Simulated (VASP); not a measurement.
# ZrSi7: results and run times by method

The system is a crystal of composition ZrSi7. A run at the r²SCAN level (8 atoms, 8×8×8 k mesh) finished in 6.2 min in VASP, with 1 MPI rank on an Intel Xeon. Every run below took under ten minutes.

Cell: 8 atoms, space group Fm-3m, edges of 5.577 Å, angles of 60°, 15.33 Å³ per atom. Single points, computed with VASP 6.6.1. Settings: an 8×8×8 k mesh; no spin polarisation.
- PBE (plane waves to 520 eV with PAW (Si, Zr_sv)): 61 s with 1 MPI rank on an Intel Xeon 6975P-C (Granite Rapids); no gap, pressure 0.0 GPa
- r²SCAN (plane waves to 550 eV with PAW (Si, Zr_sv)): 6.2 min with 1 MPI rank on an Intel Xeon; no gap, pressure −2.1 GPa

No ratio is drawn from the two times, since the runs differ in hardware and settings. The time of r²SCAN includes a first step with PBE, which took 1.7 min.

Each step of the r²SCAN run was launched with `mpirun -np 1 vasp_std > vasp.out`.

Each time is the wall time of a single run on a host shared with other jobs, which makes it rough. The results hold for the settings shown, and need not be converged.
